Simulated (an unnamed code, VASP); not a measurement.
# TiCdO3: results and run times by method

The system is a crystal of composition TiCdO3. A relaxation of cell and atoms at the r²SCAN level (5 atoms, 6×6×6 k mesh) finished in 47 min in VASP, with 1 MPI rank on an AMD EPYC 7R13 (Zen 3).

Starting cell: 5 atoms, space group R3m, edges of 3.881 Å, angles of 88.8°, 11.68 Å³ per atom. Relaxation of cell and atoms, run with VASP 6.6.1. Settings: plane waves to 660 eV with PAW (Cd, O, Ti_sv); a 6×6×6 k mesh; no spin polarisation. r²SCAN took 47 min with 1 MPI rank on an AMD EPYC 7R13 (Zen 3). Result: relaxed volume 11.68 Å³/atom, gap 0.88 eV.

The time of r²SCAN includes a first relaxation with PBE, which took 11 min. A busy host probably lengthened the run of r²SCAN.

Starting cell: 5 atoms, space group R3m, edges of 3.726 Å, angles of 89.7°, 10.35 Å³ per atom. Relaxation of cell and atoms, computed with the unnamed code. Settings: plane waves to 420 eV with PAW; a 6×6×6 k mesh; no spin polarisation. PBE result: relaxed volume 12.12 Å³/atom, gap 0.43 eV.

Each step of the r²SCAN run was launched with `mpirun -np 1 vasp_std > vasp.out`.

Times are wall-clock times, each measured once on a host shared with other jobs, which makes it rough. The unnamed code was a development build of December 2026. Gaps are read on the k mesh, which can miss the band edges. Results belong to these settings; their convergence is not shown here.
